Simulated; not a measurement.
# HfOCl at 10 levels of theory: results, times and hardware

HfOCl has 3 atoms, and is taken here with a charge of +1 and with spin multiplicity 3, which need not be its ground state. A run at the CCSDT(Q)/def2-SVP level (64 basis functions) finished in 85 s, on one NVIDIA H100 GPU and 2 threads of an AMD EPYC 7R13 (Zen 3). Every run below took under five minutes.

Neighbour distances: Hf–Cl 2.35 Å, Hf–O 1.74 Å. Single points, run with an electronic-structure code. Settings: def2-SVP (64 functions); unrestricted; core potential.

| Method | Energy (hartree) | Correlation energy (hartree) | Wall time | Hardware | Notes |
| --- | --- | --- | --- | --- | --- |
| PBE | −582.68652 | – | 17 s | 1 thread, AMD EPYC 7R13 (Zen 3) |  |
| r²SCAN | −582.87954 | – | 34 s | 1 thread, AMD EPYC 7R13 (Zen 3) |  |
| HF | −581.36327 | – | 4.7 s | 1 thread, AMD EPYC 7R13 (Zen 3) |  |
| B3LYP | −582.94636 | – | 4.7 s | 1 thread, AMD EPYC 7R13 (Zen 3) |  |
| PBE0 | −582.66934 | – | 5.5 s | 1 thread, AMD EPYC 7R13 (Zen 3) |  |
| ωB97M-V | −582.78422 | – | 27 s | 1 thread, AMD EPYC 7R13 (Zen 3) |  |
| B2PLYP | −582.52966 | – | 9.5 s | 1 thread, AMD EPYC 7R13 (Zen 3) | 10 frozen orbitals |
| RPA@PBE | −581.91191 | −0.63869 | 17 s | 1 thread, AMD EPYC 7R13 (Zen 3) | 10 frozen orbitals |
| CCSD(T) | −581.73762 | −0.37435 | 70 s | 1 thread, AMD EPYC 7R13 (Zen 3) | 10 frozen orbitals |
| CCSDT(Q) | −581.74336 | −0.38008 | 85 s | 1 × NVIDIA H100 + 2 threads, AMD EPYC 7R13 (Zen 3) | 10 frozen orbitals |

No ratio to PBE is drawn for the higher levels, because of different hardware or searches for a lower state. CCSDT(Q) lies 5.74 millihartree below CCSD(T). The T1 diagnostic reaches 0.076, so coupled cluster is less dependable here than usual.

The CCSDT(Q) run was launched with `dft run in.yaml --threads 2 --pin off --events-out ev --progress --plain --max-ram 24576MiB --backend cuda --devices 0, --max-vram 18GiB`.

Each time is the wall time of a single run on a shared host, where other jobs can slow it. Other jobs may have used the GPU too. The program was a development build of December 2026, and later builds may differ in speed. Unless noted, its times include a search for a lower state from other starts. The results hold for the settings shown, and need not be converged.
